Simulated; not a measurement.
# Timings for WS2: PBE, RPA@PBE and more

WS2 has 3 atoms, and is taken here with a charge of +1 and with spin multiplicity 2. A run at the RPA@PBE/def2-TZVP level (114 basis functions) took 2.0 s, on 4 threads of an Arm Neoverse V2, building on an earlier run. Every run below took under a minute.

Neighbour distances: W–S 2.09 Å. Single points, run with an electronic-structure code. Settings: def2-TZVP (114 functions); unrestricted; no search from other starts; core potential; started from an earlier run. Hardware for each run: 4 threads of an Arm Neoverse V2.

| Method | Energy (hartree) | Correlation energy (hartree) | Wall time | Notes |
| --- | --- | --- | --- | --- |
| PBE-D4 | −862.95579 | – | 1.4 s | also forces |
| B97M-V | −863.02548 | – | 5.5 s |  |
| r²SCAN-D4 | −863.22213 | – | 3.6 s |  |
| r²SCAN0-D4 | −863.13781 | – | 5.5 s |  |
| ωB97M-V | −863.08304 | – | 9.0 s |  |
| ωB97X-V | −863.04321 | – | 15 s |  |
| MP2 | −861.85813 | −0.62667 | 0.95 s | 10 frozen orbitals |
| RPA@PBE | −862.19631 | −1.04836 | 2.0 s | 10 frozen orbitals |

No ratio to PBE-D4 is drawn for the higher levels, since the runs differ in settings. ⟨S²⟩ of the unrestricted determinant reaches 2.12, against 0.75 for a pure spin state.

Another geometry was used too. Neighbour distances: W–S 2.10 Å. Single points, run with an electronic-structure code. Settings: def2-TZVP (114 functions); unrestricted; no search from other starts; core potential; started from an earlier run. Each run used 2 threads of an Arm Neoverse N1.

| Method | Energy (hartree) | Wall time | Notes |
| --- | --- | --- | --- |
| PBE-D4 | −862.95530 | 4.5 s |  |
| B2PLYP | −862.84490 | 12 s | 10 frozen orbitals |

No cost ratio is given, because of a start from an earlier run. ⟨S²⟩ of the unrestricted determinant reaches 1.14, against 0.75 for a pure spin state.

The RPA@PBE run was launched with `dft run in.yaml --threads 4 --pin off --events-out ev --progress --plain --max-ram 3916MiB`.

Times are wall-clock times, each measured once on a shared host, where other jobs can slow it. The times of the program are those of a development build of December 2026. The results hold for the settings shown, and need not be converged.
